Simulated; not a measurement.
How long does CCSD(T) take for Cs4H3?

Cs4H3 has 7 atoms, and is taken here as neutral and with spin multiplicity 2. A run at the CCSD(T)/def2-TZVP level (134 basis functions) needed 2.2 min, on 4 threads of an Arm Neoverse V2, building on an earlier run.

Neighbour distances: Cs–Cs 4.41 to 6.00 Å, Cs–H 2.66 to 3.17 Å. Single points, computed with an electronic-structure code. Settings: def2-TZVP (134 functions); unrestricted; no search from other starts; core potential; started from an earlier run. Each run used 4 threads of an Arm Neoverse V2.

Method      Energy (hartree)  Correlation energy (hartree)  Dipole (D)  Wall time  Notes
PBE-D4      −82.38296         –                             5.64        5.5 s      also forces
r²SCAN-D4   −82.38996         –                             –           12 s
HSE06-D4    −82.34794         –                             –           5.5 s
PBE0-D4     −82.35547         –                             –           5.5 s
r²SCANh-D4  −82.36221         –                             –           13 s
CCSD(T)     −81.61825         −0.51948                      –           2.2 min    no frozen orbitals

No ratio to PBE-D4 is drawn for the higher levels, since the runs differ in settings.

The CCSD(T) run was launched with:
    dft run in.yaml --threads 4 --pin off --events-out ev --progress --plain --max-ram 3916MiB

Times are wall-clock times, each measured once on a shared host, where other jobs can slow it. The times of the program are those of a development build of December 2026. The results hold for the settings shown, and need not be converged.
